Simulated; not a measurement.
# The cost of calculations on BH3OF

BH3OF has 6 atoms, and is taken here with a charge of +1 and with spin multiplicity 1. A run at the CCSD(T)/def2-TZVPP level (135 basis functions) took 13 s, on 2 threads of an Arm Neoverse V1. Every run below took under a minute.

Neighbour distances: B–F 1.28 Å, B–O 1.46 Å, O–H 0.97 to 0.98 Å, B–H 1.18 Å. Single points, computed with an electronic-structure code. Settings: def2-TZVPP (135 functions). Each run used 2 threads of an Arm Neoverse V1.
- PBE-D4: 1.0 s; energy −201.36393 hartree
- r²SCAN-D4: 2.1 s; energy −201.48860 hartree
- B3LYP-D4: 1.3 s; energy −201.59470 hartree
- PBE0-D4: 1.2 s; energy −201.37284 hartree, HOMO–LUMO gap 10.90 eV
- ωB97M-V: 3.9 s; energy −201.52219 hartree
- CCSD(T) (3 frozen orbitals): 13 s; energy −201.24300 hartree, correlation energy −0.61273 hartree

On like hardware and at like settings, r²SCAN-D4 took about 2.1 times as long as PBE-D4, ωB97M-V about 3.8 times and CCSD(T) about 12 times.

The CCSD(T) run was launched with `dft run in.yaml --threads 2 --pin off --events-out ev --progress --plain --max-ram 4352MiB`.

Times are wall-clock times, each measured once on a shared host, where other jobs can slow it. The times of the program are those of a development build of December 2026. Unless noted, its times include a search for a lower state from other starts. Results belong to these settings; their convergence is not shown here.
